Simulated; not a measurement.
# The cost of calculations on C3H6BrGaO

C3H6BrGaO has 12 atoms, and is taken here as neutral and with spin multiplicity 1. A run at the CCSD(T)/def2-SVP level (150 basis functions) needed 2.1 min, on 2 threads of an Intel Xeon at 2.5 GHz (Skylake/Cascade Lake). Every run below took under five minutes.

Neighbour distances include: Ga–Br 2.34 Å, Ga–O 2.31 Å, Ga–C 1.97 to 2.05 Å, C–O 1.25 Å. Single points, computed with an electronic-structure code. Each run used 2 threads of an Intel Xeon at 2.5 GHz (Skylake/Cascade Lake).

| Method | Basis | Energy (hartree) | Correlation energy (hartree) | Wall time | Notes |
| --- | --- | --- | --- | --- | --- |
| MP2 | def2-TZVPP (304 functions) | −4689.00429 | −1.23684 | 41 s | 22 frozen orbitals |
| CCSD(T) | def2-SVP (150 functions) | −4688.08155 | −1.10013 | 2.1 min | 22 frozen orbitals |

No cost ratio is given, since the runs differ in settings.

The CCSD(T)/def2-SVP run was launched with `dft run input.yaml --threads 2 --pin off --max-ram 5220MiB --events-out events.jsonl --progress --plain --runs-dir runs`.

Each time is the wall time of a single run on a host shared with other jobs, which makes it rough. The program was a development build of December 2026, and later builds may differ in speed. Unless noted, its times include a search for a lower state from other starts. The results hold for the settings shown, and need not be converged.
